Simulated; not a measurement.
# How long does r²SCAN take for CH6SiTe?

CH6SiTe (SMILES C[SiH-][TeH2+]) has 9 atoms, and is taken here as neutral and with spin multiplicity 1. A run at the r²SCAN-D4/def2-SVP level (88 basis functions) needed 1.7 s, on 2 threads of an Arm Neoverse V1.

Neighbour distances include: Si–Te 2.63 Å, Si–C 1.94 Å, Te–H 1.64 Å, Si–H 1.51 Å. Single points, run with an electronic-structure code. Hardware for each run: 2 threads of an Arm Neoverse V1.
- r²SCAN-D4 (def2-SVP, 88 functions; no search from other starts; core potential): 1.7 s; energy −599.07697 hartree
- HF (STO-3G, 47 functions): 0.32 s; energy −6873.53423 hartree

No cost ratio is given, since the runs differ in settings.

The r²SCAN-D4/def2-SVP run was launched with `dft run input.yaml --threads 2 --pin off --max-ram 4350MiB --events-out events.jsonl --progress --plain --runs-dir runs`.

Each time is the wall time of a single run on a host shared with other jobs, which makes it rough. The times of the program are those of a development build of December 2026. Unless noted, its times include a search for a lower state from other starts. Results belong to these settings; their convergence is not shown here.
